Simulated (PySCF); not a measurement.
# C2H3N at 4 levels of theory: results, times and hardware

C2H3N has 6 atoms, and is taken here with a charge of −1 and with spin multiplicity 2. A run at the PBE0-D3(BJ)/aug-cc-pVTZ level (207 basis functions) finished in 7.9 s in PySCF, on 1 thread of an Arm Neoverse V1. Every run below took under ten seconds.

Neighbour distances: C–N 1.16 Å, C–C 1.45 Å, C–H 1.10 Å. Single points, run with PySCF 2.14.0 (with in-house routines). Settings: unrestricted; density fitting. Each one ran with 1 thread of an Arm Neoverse V1.
- BLYP-D3(BJ) (ma-def2-TZVP, 123 functions): 4.9 s; energy −132.74928 hartree
- HF (ma-def2-TZVP, 123 functions): 0.87 s; energy −131.94339 hartree
- BHandHLYP (ma-def2-TZVP, 123 functions): 3.9 s; energy −132.69924 hartree
- PBE0-D3(BJ) (ma-def2-TZVP, 123 functions): 3.6 s; energy −132.62525 hartree
- PBE0-D3(BJ) (aug-cc-pVTZ, 207 functions): 7.9 s; energy −132.63372 hartree

With matching settings and hardware, PBE0-D3(BJ)/ma-def2-TZVP took about 0.74 times as long as BLYP-D3(BJ)/ma-def2-TZVP. A ratio under one can come from fewer iterations or a quieter host. No ratio to BLYP-D3(BJ)/ma-def2-TZVP is drawn for PBE0-D3(BJ)/aug-cc-pVTZ, since the runs differ in settings. The highest filled level lies above zero in at least one run, where the extra charge is then held only by the finite basis.

Times are wall-clock times, each measured once on a host shared with other jobs, which makes it rough. The results hold for the settings shown, and need not be converged.
